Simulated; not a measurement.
# AgH2O at 10 levels of theory: results, times and hardware

AgH2O has 4 atoms, and is taken here with a charge of +1 and with spin multiplicity 1. A run at the CCSD(T)/def2-TZVPPD level (130 basis functions) needed 8.5 s, on 2 threads of an Arm Neoverse V1. Every run below took under ten seconds.

Neighbour distances: Ag–O 2.21 Å, O–H 0.96 Å. Single points, computed with an electronic-structure code. Settings: core potential. Each one ran with 2 threads of an Arm Neoverse V1.

| Method | Basis | Energy (hartree) | Correlation energy (hartree) | HOMO–LUMO gap (eV) | Wall time | Notes |
| --- | --- | --- | --- | --- | --- | --- |
| PBE-D4 | def2-TZVPPD (130 functions) | −223.12538 | – | – | 1.1 s |  |
| revPBE-D4 | def2-TZVPPD (130 functions) | −223.23659 | – | – | 1.2 s |  |
| B97M-V | def2-TZVPPD (130 functions) | −223.16400 | – | – | 4.8 s |  |
| r²SCAN-D4 | def2-TZVPPD (130 functions) | −223.20644 | – | – | 2.3 s |  |
| B3LYP-D4 | def2-TZVPPD (130 functions) | −223.25702 | – | – | 1.6 s |  |
| HSE06-D4 | def2-TZVPPD (130 functions) | −223.11265 | – | – | 1.6 s |  |
| PBE0-D4 | def2-TZVPPD (130 functions) | −223.11698 | – | 6.78 | 1.2 s |  |
| B2PLYP | def2-TZVPPD (130 functions) | −223.07034 | – | – | 2.5 s | 1 frozen orbital |
| MP2 | def2-QZVPPD (220 functions) | −222.97456 | −0.98694 | – | 4.4 s | 1 frozen orbital |
| CCSD(T) | def2-TZVPPD (130 functions) | −222.87450 | −0.89170 | – | 8.5 s | 1 frozen orbital |

On like hardware and at like settings, PBE0-D4/def2-TZVPPD took about 1.1 times as long as PBE-D4/def2-TZVPPD, B2PLYP/def2-TZVPPD about 2.4 times and CCSD(T)/def2-TZVPPD about 8.1 times. No ratio to PBE-D4/def2-TZVPPD is drawn for MP2/def2-QZVPPD, since the runs differ in settings.

The CCSD(T)/def2-TZVPPD run was launched with `dft run in.yaml --threads 2 --pin off --events-out ev --progress --plain --max-ram 5222MiB`.

Times are wall-clock times, each measured once on a host shared with other jobs, which makes it rough. The program was a development build of December 2026, and later builds may differ in speed. Unless noted, its times include a search for a lower state from other starts. Results belong to these settings; their convergence is not shown here.
